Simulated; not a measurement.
# Timings for C2H2F4O: r²SCAN, CCSD(T) and more

C2H2F4O (SMILES OC(F)C(F)(F)F) has 9 atoms, and is taken here as neutral and with spin multiplicity 1. A run at the CCSD(T)/def2-SVP level (108 basis functions) finished in 38 s, on 2 threads of an Arm Neoverse N1. Every run below took under a minute.

Neighbour distances include: C–F 1.32 to 1.37 Å, C–O 1.36 Å, C–C 1.53 Å, O–H 0.97 Å. Single points, run with an electronic-structure code. Each run used 2 threads of an Arm Neoverse N1.
- PBE0 (def2-SVPD, 171 functions; also forces): 10 s; energy −551.09878 hartree, HOMO–LUMO gap 10.35 eV, dipole 0.70 D
- MP2 (def2-TZVPP, 245 functions; 7 frozen orbitals): 11 s; energy −551.31844 hartree, correlation energy −1.54646 hartree
- CCSD(T) (def2-SVP, 108 functions; 7 frozen orbitals): 38 s; energy −550.31861 hartree, correlation energy −1.22845 hartree

No ratio to PBE0/def2-SVPD is drawn for MP2/def2-TZVPP or CCSD(T)/def2-SVP, since the runs differ in settings.

Another geometry was used too. Neighbour distances include: C–F 1.33 to 1.38 Å, C–O 1.35 Å, C–C 1.55 Å, O–H 0.97 Å. Single point, run with an electronic-structure code. Settings: def2-SVP (108 functions); no search from other starts. r²SCAN-D4 took 3.6 s on 2 threads of an Arm Neoverse N1. Result: energy −551.35064 hartree, HOMO–LUMO gap 9.40 eV.

The CCSD(T)/def2-SVP run was launched with `dft run input.yaml --threads 2 --pin off --max-ram 5220MiB --events-out events.jsonl --progress --plain --runs-dir runs`.

Times are wall-clock times, each measured once on a host shared with other jobs, which makes it rough. The times of the program are those of a development build of December 2026. Unless noted, its times include a search for a lower state from other starts. The results hold for the settings shown, and need not be converged.
